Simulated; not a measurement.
# What HF and r²SCAN cost for ZnSiPO

ZnSiPO (SMILES O1[Si][Zn][P-]1) has 4 atoms, and is taken here with a charge of −1 and with spin multiplicity 3, which need not be its ground state. A run at the r²SCAN-D4/def2-SVPD level (105 basis functions) finished in 28 s, on 1 thread of an AMD EPYC (Zen 3). Every run below took under a minute.

Neighbour distances: Zn–P 2.44 Å, Zn–Si 2.37 Å, P–O 1.66 Å, Si–O 1.64 Å. Single points, run with an electronic-structure code. Settings: unrestricted. Each run used 1 thread of an AMD EPYC (Zen 3).
- r²SCAN-D4 (def2-SVPD, 105 functions; no search from other starts): 28 s; energy −2484.85402 hartree
- HF (STO-3G, 41 functions): 57 s; energy −2453.68399 hartree

No cost ratio is given, since the runs differ in settings. ⟨S²⟩ of the unrestricted determinant reaches 3.12, against 2.00 for a pure spin state.

The r²SCAN-D4/def2-SVPD run was launched with `dft run input.yaml --threads 1 --pin off --max-ram 2610MiB --events-out events.jsonl --progress --plain --runs-dir runs`.

Times are wall-clock times, each measured once on a host shared with other jobs, which makes it rough. The times of the program are those of a development build of December 2026. Unless noted, its times include a search for a lower state from other starts. The results hold for the settings shown, and need not be converged.
